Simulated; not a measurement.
# How long does PBE0 take for C3H11BSi?

C3H11BSi has 16 atoms, and is taken here as neutral and with spin multiplicity 3, which need not be its ground state. A run at the PBE0-D4/def2-TZVP level (227 basis functions) finished in 26 s, on 2 threads of an AMD EPYC 7R13 (Zen 3).

Neighbour distances: Si–C 1.89 Å, B–C 1.56 to 1.57 Å, Si–H 1.50 Å, C–H 1.10 to 1.11 Å. Single points, computed with an electronic-structure code. Settings: def2-TZVP (227 functions); unrestricted; no search from other starts. Each run used 2 threads of an AMD EPYC 7R13 (Zen 3).

| Method | Energy (hartree) | Wall time | Notes |
| --- | --- | --- | --- |
| PBE-D4 | −434.79271 | 7.5 s | started from an earlier run |
| r²SCAN-D4 | −435.03557 | 13 s | started from an earlier run |
| PBE0-D4 | −434.84444 | 26 s |  |

No ratio to PBE-D4 is drawn for r²SCAN-D4 or PBE0-D4, because of different settings or a start from an earlier run.

The PBE0-D4 run was launched with `dft run in.yaml --threads 2 --pin off --events-out ev --progress --plain --max-ram 32768MiB --backend cpu`.

Each time is the wall time of a single run on a host shared with other jobs, which makes it rough. The times of the program are those of a development build of December 2026. Results belong to these settings; their convergence is not shown here.
